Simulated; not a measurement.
# How long does CCSD(T) take for SnSiH2Br?

SnSiH2Br (SMILES [SiH2]=[Sn][Br]) has 5 atoms, and is taken here as neutral and with spin multiplicity 2. A run at the CCSD(T)/def2-SVP level (86 basis functions) took 66 s, on 1 thread of an Intel Xeon at 2.5 GHz (Skylake/Cascade Lake). Every run below took under five minutes.

Neighbour distances: Sn–Br 2.59 Å, Sn–Si 2.61 Å, Si–H 1.51 Å. Single points, run with an electronic-structure code. Settings: unrestricted; core potential. Each run used 1 thread of an Intel Xeon at 2.5 GHz (Skylake/Cascade Lake).

| Method | Basis | Energy (hartree) | Correlation energy (hartree) | Dipole (D) | Wall time | Notes |
| --- | --- | --- | --- | --- | --- | --- |
| PBE0 | def2-TZVPD (174 functions) | −3078.76436 | – | 2.87 | 37 s | also forces |
| MP2 | def2-TZVPP (168 functions) | −3076.58212 | −0.68144 | – | 40 s | 18 frozen orbitals |
| CCSD(T) | def2-SVP (86 functions) | −3075.92195 | −0.44696 | – | 66 s | 18 frozen orbitals |

No ratio to PBE0/def2-TZVPD is drawn for MP2/def2-TZVPP or CCSD(T)/def2-SVP, since the runs differ in settings.

Another geometry was used too. Neighbour distances: Sn–Br 2.56 Å, Sn–Si 2.53 Å, Si–H 1.47 to 1.48 Å. Single point, computed with an electronic-structure code. Settings: def2-SVP (86 functions); unrestricted; no search from other starts; core potential. r²SCAN-D4 took 9.4 s on 1 thread of an Intel Xeon at 2.5 GHz (Skylake/Cascade Lake). Result: energy −3078.80419 hartree.

The CCSD(T)/def2-SVP run was launched with `dft run input.yaml --threads 1 --pin off --max-ram 2610MiB --events-out events.jsonl --progress --plain --runs-dir runs`.

Times are wall-clock times, each measured once on a shared host, where other jobs can slow it. The program was a development build of December 2026, and later builds may differ in speed. Unless noted, its times include a search for a lower state from other starts. The results hold for the settings shown, and need not be converged.
